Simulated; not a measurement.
# The cost of calculations on FeGe64

The system is a supercell of composition FeGe64. A run at the HSE06 level (65 atoms, 1×1×1 shifted k mesh) finished in 7.8 min, on one NVIDIA GB300 GPU and 8 threads of an Arm Neoverse V2. Every run below took under ten minutes.

Cell: 65 atoms, edges of 11.351 Å, angles of 90°, 22.50 Å³ per atom. Single point with forces, populations and analysis of states, computed with an electronic-structure code. Settings: plane waves to 420 eV with PAW; a 1×1×1 shifted k mesh; spin-polarised; symmetry off. HSE06 took 7.8 min on one NVIDIA GB300 GPU and 8 threads of an Arm Neoverse V2. Result: largest force 0.892 eV/Å.

At one k point in this cell, the results of HSE06 may be off. The forces show that the atoms are well away from equilibrium.

Starting cell: 65 atoms, edges of 11.351 Å, angles of 90°, 22.50 Å³ per atom. Its atoms' positions may differ from those above. Relaxation of the atoms, run with an electronic-structure code. Further output: populations. Settings: plane waves to 420 eV with PAW; a 1×1×1 shifted k mesh; spin-polarised; symmetry off. PBEsol took 20 s on one NVIDIA GB300 GPU and 8 threads of an Arm Neoverse V2. Result: gap 0.06 eV, net moment 2.12 μB.

The HSE06 run was launched with `dft run in.yaml --threads 8 --pin off --max-ram 118750MiB --runs-dir r --events-out ev --progress --plain --backend cuda --devices 0,`.

Each time is the wall time of a single run on a shared host, where other jobs can slow it. Other jobs may have used the GPU too. The program was a development build of December 2026, and later builds may differ in speed. With spin, its times can include a search for a lower state. Gaps lie between the cell's highest filled and lowest empty level on the k mesh. The results hold for the settings shown, and need not be converged.
